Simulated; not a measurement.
# Timings for Li2PtIn: PBE and r²SCAN

The system is a crystal of composition Li2PtIn. A relaxation of cell and atoms at the r²SCAN level (4 atoms, 12×12×12 k mesh) needed 98 s, on 1 thread of an Arm Neoverse V1. Every run below took under five minutes.

Starting cell: 4 atoms, space group F-43m, edges of 4.476 Å, angles of 60°, 15.85 Å³ per atom. Relaxations of cell and atoms, computed with an electronic-structure code. Settings: a 12×12×12 k mesh; no spin polarisation.
- PBE (plane waves to 420 eV with PAW): 76 s on 1 thread of an Arm Neoverse N1; relaxed volume 16.26 Å³/atom, no gap
- r²SCAN (plane waves to 500 eV with PAW): 98 s on 1 thread of an Arm Neoverse V1; relaxed volume 15.83 Å³/atom, no gap

No ratio is drawn from the two times, since the runs differ in hardware and settings.

The r²SCAN run was launched with `dft run input.yaml --threads 1 --pin off --max-ram 2560MiB --backend cpu --events-out ev --progress --plain --runs-dir out`.

Each time is the wall time of a single run on a shared host, where other jobs can slow it. The times of the program are those of a development build of December 2026. Results belong to these settings; their convergence is not shown here.
